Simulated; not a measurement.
# How long does G₀W₀@PBE take for NaAlO2?

The system is a crystal of composition NaAlO2. A run at the G₀W₀@PBE level (4 atoms, 6×6×4 k mesh) took 23 min, on 2 threads of an Arm Neoverse V1.

Cell: 4 atoms, space group P-4m2, edges of 3.024, 3.024 and 5.232 Å, angles of 90°, 11.96 Å³ per atom. Single points, computed with an electronic-structure code. Settings: no spin polarisation.

| Method | Basis | k mesh | Gap (eV) | Pressure (GPa) | Largest force (eV/Å) | Wall time | Hardware | Notes |
| --- | --- | --- | --- | --- | --- | --- | --- | --- |
| PBE | PAW, 420 eV | 6×6×4 | 3.34 | 4.2 | 0.237 | 1.4 s | 4 threads, Arm Neoverse N1 | also forces and stress |
| r²SCAN | PAW, 500 eV | 8×8×6 | 3.93 | 0.0 | 0.004 | 6.5 s | 2 threads, Arm Neoverse V1 | also forces, stress and bands on a path |
| HF | PAW, 420 eV | 6×6×4 | 13.55 | −1.9 | 0.444 | 55 s | 2 threads, Arm Neoverse V1 | also forces, stress and bands on a path |
| HSE06 | PAW, 420 eV | 6×6×4 | 5.03 | 0.2 | 0.037 | 43 s | 2 threads, Arm Neoverse V1 | also forces, stress and bands on a path |
| PBE0 | PAW, 420 eV | 6×6×4 | 5.76 | 0.1 | 0.043 | 44 s | 2 threads, Arm Neoverse V1 | also forces, stress and bands on a path |
| G₀W₀@PBE | PAW, 420 eV | 6×6×4 | 5.83 | – | – | 23 min | 2 threads, Arm Neoverse V1 | 354 empty bands; screening to 220 eV; contour deformation |

At the same numerical settings on the same kind of machine, PBE0 took about 0.80 times as long as HF. A ratio under one can come from fewer iterations or a quieter host. No ratio to HF is drawn for G₀W₀@PBE, since the runs differ in settings. From PBE to HSE06 the gap goes from 3.34 to 5.03 eV. The 5.83 eV of G₀W₀@PBE is a quasiparticle gap; its starting point has 3.34 eV.

The starting cell is the same as above. Relaxation of cell and atoms, computed with an electronic-structure code. Settings: plane waves to 420 eV with PAW; a 6×6×4 k mesh; no spin polarisation. HSE06 took 74 s on 2 threads of an Arm Neoverse V1. Result: relaxed volume 11.99 Å³/atom, gap 5.01 eV.

Starting cell: 4 atoms, space group P-4m2, edges of 3.058, 3.058 and 5.290 Å, angles of 90°, 12.37 Å³ per atom. Relaxations of cell and atoms, computed with an electronic-structure code. Settings: an 8×8×4 k mesh; no spin polarisation. Each run used 2 threads of an Arm Neoverse V1.

| Method | Basis | Relaxed volume (Å³/atom) | Gap (eV) | Wall time |
| --- | --- | --- | --- | --- |
| LDA | PAW, 420 eV | 11.60 | 3.36 | 11 s |
| r²SCAN | PAW, 500 eV | 11.96 | 3.93 | 16 s |

No ratio is drawn from the two times, since the runs differ in settings.

The G₀W₀@PBE run was launched with `dft run input.yaml --threads 2 --pin off --max-ram 2211MiB --backend cpu --events-out ev --progress --plain --runs-dir out`.

Times are wall-clock times, each measured once on a host shared with other jobs, which makes it rough. The program was a development build of December 2026, and later builds may differ in speed. Gaps are read on the k mesh, which can miss the band edges. Results belong to these settings; their convergence is not shown here.
